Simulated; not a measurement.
# Sb2Te2O3: results and run times by method

The system is a crystal of composition Sb2Te2O3. A run at the r²SCAN level (7 atoms, 6×6×6 k mesh) needed 67 s, on 1 thread of an Arm Neoverse V2. Every run below took under five minutes.

Starting cell: 7 atoms, space group R-3m, edges of 9.467 Å, angles of 35.8°, 36.99 Å³ per atom. Relaxation of cell and atoms, computed with an electronic-structure code. Settings: plane waves to 420 eV with PAW; a 6×6×6 k mesh; no spin polarisation. PBE took 2.9 min on 1 thread of an Arm Neoverse V2. Result: relaxed volume 37.54 Å³/atom, no gap.

Another cell: 7 atoms, space group R-3m, edges of 9.570 Å, angles of 35.4°, 37.54 Å³ per atom. Single point with forces and stress, run with an electronic-structure code. Settings: plane waves to 500 eV with PAW; a 6×6×6 k mesh; no spin polarisation. r²SCAN took 67 s on 1 thread of an Arm Neoverse V2. Result: no gap, pressure −1.6 GPa, largest force 0.751 eV/Å.

The forces show that the atoms are well away from equilibrium.

The r²SCAN run was launched with `dft run input.yaml --threads 1 --pin off --max-ram 2560MiB --backend cpu --events-out ev --progress --plain --runs-dir out`.

Times are wall-clock times, each measured once on a shared host, where other jobs can slow it. The times of the program are those of a development build of December 2026. Results belong to these settings; their convergence is not shown here.
